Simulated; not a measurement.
# NbGa95N96 at 2 levels of theory: results, times and hardware

The system is a supercell of composition NbGa95N96. A run at the HSE06 level (192 atoms, 1×1×1 shifted k mesh) finished in 10 min, on one NVIDIA GB300 GPU and 8 threads of an Arm Neoverse V2.

Cell: 192 atoms, edges of 12.731, 16.538 and 10.371 Å, angles of 90°, 11.37 Å³ per atom. Single point with forces, populations and analysis of states, computed with an electronic-structure code. Settings: plane waves to 420 eV with PAW; a 1×1×1 shifted k mesh; no spin polarisation; symmetry off. HSE06 took 10 min on one NVIDIA GB300 GPU and 8 threads of an Arm Neoverse V2. Result: gap 0.16 eV, largest force 1.215 eV/Å.

At one k point in this cell, the results of HSE06 may be off. The forces show that the atoms are well away from equilibrium.

Starting cell: 192 atoms, edges of 12.731, 16.538 and 10.371 Å, angles of 90°, 11.37 Å³ per atom. Its atoms' positions may differ from those above. Relaxation of the atoms, run with an electronic-structure code. Further output: populations. Settings: plane waves to 420 eV with PAW; a 1×1×1 shifted k mesh; no spin polarisation; symmetry off. PBEsol took 36 s on one NVIDIA GB300 GPU and 8 threads of an Arm Neoverse V2. Result: gap 0.03 eV.

The HSE06 run was launched with `dft run in.yaml --threads 8 --pin off --max-ram 118750MiB --runs-dir r --events-out ev --progress --plain --backend cuda --devices 0,`.

Each time is the wall time of a single run on a shared host, where other jobs can slow it. Other jobs may have used the GPU too. The times of the program are those of a development build of December 2026. Gaps lie between the cell's highest filled and lowest empty level on the k mesh. The results hold for the settings shown, and need not be converged.
